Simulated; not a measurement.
# What HF and r²SCAN cost for C4H7F3O

C4H7F3O (SMILES CC(F)COC(F)F) has 15 atoms, and is taken here as neutral and with spin multiplicity 1. A run at the r²SCAN-D4/def2-SVP level (147 basis functions) needed 2.1 s, on 4 threads of an Arm Neoverse V1. Every run below took under ten seconds.

Neighbour distances: C–F 1.34 to 1.39 Å, C–O 1.35 to 1.42 Å, C–C 1.52 to 1.53 Å, C–H 1.08 to 1.10 Å. Single points, run with an electronic-structure code. Each one ran with 4 threads of an Arm Neoverse V1.

| Method | Basis | Energy (hartree) | Wall time | Notes |
| --- | --- | --- | --- | --- |
| r²SCAN-D4 | def2-SVP (147 functions) | −530.72901 | 2.1 s | no search from other starts |
| HF | STO-3G (47 functions) | −521.66151 | 0.20 s |  |

No ratio is drawn from the two times, since the runs differ in settings.

The r²SCAN-D4/def2-SVP run was launched with `dft run input.yaml --threads 4 --pin off --max-ram 7830MiB --events-out events.jsonl --progress --plain --runs-dir runs`.

Times are wall-clock times, each measured once on a host shared with other jobs, which makes it rough. The program was a development build of December 2026, and later builds may differ in speed. Unless noted, its times include a search for a lower state from other starts. The results hold for the settings shown, and need not be converged.
